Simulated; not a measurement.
# Timings for C2H10BGaSi: r²SCAN, CCSD(T) and more

C2H10BGaSi (SMILES [BH2][Ga]([CH3])[CH2][SiH3]) has 15 atoms, and is taken here as neutral and with spin multiplicity 1. A run at the CCSD(T)/def2-SVP level (142 basis functions) took 52 s, on 2 threads of an Intel Xeon at 2.5 GHz (Skylake/Cascade Lake). Every run below took under a minute.

Neighbour distances include: Ga–C 1.98 to 1.99 Å, Ga–B 2.06 Å, Si–C 1.87 Å, Si–H 1.50 Å. Single points, run with an electronic-structure code. Hardware for each run: 2 threads of an Intel Xeon at 2.5 GHz (Skylake/Cascade Lake).

| Method | Basis | Energy (hartree) | Correlation energy (hartree) | Wall time | Notes |
| --- | --- | --- | --- | --- | --- |
| MP2 | def2-TZVPP (323 functions) | −2319.25371 | −0.81833 | 29 s | 17 frozen orbitals |
| CCSD(T) | def2-SVP (142 functions) | −2318.74523 | −0.77613 | 52 s | 17 frozen orbitals |

No cost ratio is given, since the runs differ in settings.

Another geometry was used too. Neighbour distances include: Ga–C 2.05 to 2.06 Å, Ga–B 2.11 Å, Si–C 1.90 Å, Si–H 1.47 to 1.48 Å. Single point, run with an electronic-structure code. Settings: def2-SVP (142 functions); no search from other starts. r²SCAN-D4 took 5.1 s on 2 threads of an Intel Xeon at 2.5 GHz (Skylake/Cascade Lake). Result: energy −2320.85283 hartree, HOMO–LUMO gap 3.43 eV.

The CCSD(T)/def2-SVP run was launched with `dft run input.yaml --threads 2 --pin off --max-ram 5220MiB --events-out events.jsonl --progress --plain --runs-dir runs`.

Each time is the wall time of a single run on a shared host, where other jobs can slow it. The program was a development build of December 2026, and later builds may differ in speed. Unless noted, its times include a search for a lower state from other starts. Results belong to these settings; their convergence is not shown here.
